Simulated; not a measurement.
# What PBE0 and MP2 cost for AlSi2HF3

AlSi2HF3 (SMILES [F][Al+][SiH]=[Si](F)F) has 7 atoms, and is taken here with a charge of +1 and with spin multiplicity 1. A run at the MP2/def2-TZVPP level (233 basis functions) needed 3.6 s, on 2 threads of an Intel Xeon 6975P-C (Granite Rapids). Every run below took under ten seconds.

Neighbour distances include: Si–Si 2.29 Å, Al–Si 2.38 Å, Si–F 1.58 to 1.59 Å, Al–F 1.63 Å. Single points, computed with an electronic-structure code. Hardware for each run: 2 threads of an Intel Xeon 6975P-C (Granite Rapids).
- PBE0 (def2-TZVPD, 258 functions; also forces): 6.6 s; energy −1120.95444 hartree, HOMO–LUMO gap 5.23 eV
- MP2 (def2-TZVPP, 233 functions; 18 frozen orbitals): 3.6 s; energy −1119.76531 hartree, correlation energy −1.02543 hartree
- CCSD(T) (def2-SVP, 101 functions; 18 frozen orbitals): 3.9 s; energy −1118.87189 hartree, correlation energy −0.83083 hartree

No ratio to PBE0/def2-TZVPD is drawn for MP2/def2-TZVPP or CCSD(T)/def2-SVP, since the runs differ in settings.

The MP2/def2-TZVPP run was launched with `dft run input.yaml --threads 2 --pin off --max-ram 4350MiB --events-out events.jsonl --progress --plain --runs-dir runs`.

Each time is the wall time of a single run on a shared host, where other jobs can slow it. The times of the program are those of a development build of December 2026. Unless noted, its times include a search for a lower state from other starts. The results hold for the settings shown, and need not be converged.
